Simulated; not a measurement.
# Timings for C5H5N3O: r²SCAN, CCSD(T) and more

C5H5N3O (SMILES N=C(C=O)c1cc[nH]n1) has 14 atoms, and is taken here as neutral and with spin multiplicity 1. A run at the CCSD(T)/def2-SVP level (151 basis functions) needed 41 s, on 4 threads of an Arm Neoverse V2. Every run below took under a minute.

Neighbour distances include: C–O 1.21 Å, N–N 1.33 Å, C–N 1.28 to 1.36 Å, C–C 1.38 to 1.52 Å. Single points, computed with an electronic-structure code. Each one ran with 4 threads of an Arm Neoverse V2.
- MP2 (def2-TZVPP, 349 functions; 9 frozen orbitals): 11 s; energy −432.18219 hartree, correlation energy −1.61139 hartree
- CCSD(T) (def2-SVP, 151 functions; 9 frozen orbitals): 41 s; energy −431.48410 hartree, correlation energy −1.40588 hartree

No cost ratio is given, since the runs differ in settings.

Another geometry was used too. Neighbour distances include: C–O 1.20 Å, N–N 1.32 Å, C–N 1.27 to 1.35 Å, C–C 1.37 to 1.50 Å. Single point, computed with an electronic-structure code. Settings: def2-SVP (151 functions); no search from other starts. r²SCAN-D4 took 1.9 s on 4 threads of an Arm Neoverse V2. Result: energy −432.41911 hartree.

The CCSD(T)/def2-SVP run was launched with `dft run input.yaml --threads 4 --pin off --max-ram 7830MiB --events-out events.jsonl --progress --plain --runs-dir runs`.

Times are wall-clock times, each measured once on a host shared with other jobs, which makes it rough. The program was a development build of December 2026, and later builds may differ in speed. Unless noted, its times include a search for a lower state from other starts. Results belong to these settings; their convergence is not shown here.
